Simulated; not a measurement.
# Timings for C3H8BrGeN: r²SCAN, CCSD(T) and more

C3H8BrGeN (SMILES [NH2][Ge]1([Br])[CH2]C[CH2]1) has 14 atoms, and is taken here as neutral and with spin multiplicity 1. A run at the CCSD(T)/def2-SVP level (160 basis functions) took 68 s, on 4 threads of an Arm Neoverse V1. Every run below took under five minutes.

Neighbour distances include: Ge–Br 2.32 Å, Ge–N 1.82 Å, Ge–C 1.96 to 1.98 Å, C–C 1.55 Å. Single points, computed with an electronic-structure code. Each run used 4 threads of an Arm Neoverse V1.

| Method | Basis | Energy (hartree) | Correlation energy (hartree) | Wall time | Notes |
| --- | --- | --- | --- | --- | --- |
| MP2 | def2-TZVPP (332 functions) | −4821.86653 | −1.25846 | 12 s | 22 frozen orbitals |
| CCSD(T) | def2-SVP (160 functions) | −4820.95146 | −1.12344 | 68 s | 22 frozen orbitals |

No cost ratio is given, since the runs differ in settings.

Another geometry was used too. Neighbour distances include: Ge–Br 2.31 Å, Ge–N 1.83 Å, Ge–C 2.02 to 2.04 Å, C–C 1.54 Å. Single point, computed with an electronic-structure code. Settings: def2-SVP (160 functions); no search from other starts. r²SCAN-D4 took 3.0 s on 4 threads of an Arm Neoverse V1. Result: energy −4824.27110 hartree.

The CCSD(T)/def2-SVP run was launched with `dft run input.yaml --threads 4 --pin off --max-ram 7830MiB --events-out events.jsonl --progress --plain --runs-dir runs`.

Each time is the wall time of a single run on a shared host, where other jobs can slow it. The program was a development build of December 2026, and later builds may differ in speed. Unless noted, its times include a search for a lower state from other starts. Results belong to these settings; their convergence is not shown here.
